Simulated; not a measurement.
How long does r²SCAN take for Si3HClF?

Si3HClF (SMILES F[SiH][Si]#[Si]Cl) has 6 atoms, and is taken here as neutral and with spin multiplicity 2. A run at the r²SCAN-D4/def2-SVP level (91 basis functions) needed 2.7 s, on 2 threads of an Intel Xeon 6975P-C (Granite Rapids).

Neighbour distances: Si–Cl 2.16 Å, Si–Si 2.21 to 2.23 Å, Si–F 1.65 Å, Si–H 1.48 Å. Single points, run with an electronic-structure code. Settings: unrestricted. Each one ran with 2 threads of an Intel Xeon 6975P-C (Granite Rapids).

Method     Basis                    Energy (hartree)  Wall time  Notes
r²SCAN-D4  def2-SVP (91 functions)  −1428.43511       2.7 s      no search from other starts
HF         STO-3G (42 functions)    −1409.89292       1.8 s

No ratio is drawn from the two times, since the runs differ in settings. ⟨S²⟩ of the unrestricted determinant reaches 1.59, against 0.75 for a pure spin state.

The r²SCAN-D4/def2-SVP run was launched with:
    dft run input.yaml --threads 2 --pin off --max-ram 4350MiB --events-out events.jsonl --progress --plain --runs-dir runs

Times are wall-clock times, each measured once on a shared host, where other jobs can slow it. The program was a development build of December 2026, and later builds may differ in speed. Unless noted, its times include a search for a lower state from other starts. Results belong to these settings; their convergence is not shown here.
